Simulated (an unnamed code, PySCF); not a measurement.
# Timings for C6H10N: CCSD(T) and more

C6H10N (SMILES C=C(C)C[N+]#CC) has 17 atoms, and is taken here with a charge of +1 and with spin multiplicity 1. A run at the CCSD(T)/def2-SVP level (148 basis functions) finished in 36 s in the unnamed code, on 4 threads of an Arm Neoverse V1.

Neighbour distances: C–N 1.15 to 1.38 Å, C–C 1.32 to 1.53 Å, C–H 1.08 to 1.09 Å. NMR calculations, computed with PySCF 2.14.0 (with in-house routines). Settings: pcSseg-1 (169 functions); density fitting. Each run used 1 thread of an Arm Neoverse V2.
- PBE: mean C shielding 105.5 ppm, mean H shielding 27.89 ppm, HOMO–LUMO gap 3.70 eV
- PBE0 (also field gradients): mean C shielding 109.2 ppm, mean H shielding 27.96 ppm, HOMO–LUMO gap 5.83 eV

Another geometry was used too. Neighbour distances: C–N 1.15 to 1.45 Å, C–C 1.34 to 1.52 Å, C–H 1.09 to 1.10 Å. Single points, computed with the unnamed code. Hardware for each run: 4 threads of an Arm Neoverse V1.
- MP2 (def2-TZVPP, 357 functions; 7 frozen orbitals): 8.7 s; energy −288.48740 hartree, correlation energy −1.16702 hartree
- CCSD(T) (def2-SVP, 148 functions; 7 frozen orbitals): 36 s; energy −288.07100 hartree, correlation energy −1.06876 hartree

No cost ratio is given, since the runs differ in settings.

Another geometry was used too. Neighbour distances: C–N 1.15 to 1.38 Å, C–C 1.32 to 1.53 Å, C–H 1.08 to 1.10 Å. Single point, computed with the unnamed code. Settings: def2-SVP (148 functions); no search from other starts. r²SCAN-D4 took 2.0 s on 4 threads of an Arm Neoverse V1. Result: energy −288.71675 hartree.

The CCSD(T)/def2-SVP run was launched with `dft run input.yaml --threads 4 --pin off --max-ram 7830MiB --events-out events.jsonl --progress --plain --runs-dir runs`.

Each time is the wall time of a single run on a shared host, where other jobs can slow it. The times of the unnamed code are those of a development build of December 2026. Unless noted, its times include a search for a lower state from other starts. Results belong to these settings; their convergence is not shown here.
